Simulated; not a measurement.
# The cost of calculations on InGeH5OF

InGeH5OF (SMILES [F][InH][OH+][GeH3]) has 9 atoms, and is taken here with a charge of +1 and with spin multiplicity 1. A run at the r²SCAN-D4/def2-SVP level (111 basis functions) needed 3.3 s, on 2 threads of an AMD EPYC 7R43 (Zen 3). Every run below took under ten seconds.

Neighbour distances include: In–F 1.94 Å, In–O 2.14 Å, Ge–O 1.96 Å, In–H 1.68 Å. Single points, computed with an electronic-structure code. Each run used 2 threads of an AMD EPYC 7R43 (Zen 3).

| Method | Basis | Energy (hartree) | HOMO–LUMO gap (eV) | Wall time | Notes |
| --- | --- | --- | --- | --- | --- |
| r²SCAN-D4 | def2-SVP (111 functions) | −2444.57643 | 5.67 | 3.3 s | no search from other starts; core potential |
| HF | STO-3G (60 functions) | −7909.35644 | – | 1.3 s |  |

No ratio is drawn from the two times, since the runs differ in settings.

The r²SCAN-D4/def2-SVP run was launched with `dft run input.yaml --threads 2 --pin off --max-ram 4350MiB --events-out events.jsonl --progress --plain --runs-dir runs`.

Each time is the wall time of a single run on a host shared with other jobs, which makes it rough. The program was a development build of December 2026, and later builds may differ in speed. Unless noted, its times include a search for a lower state from other starts. The results hold for the settings shown, and need not be converged.
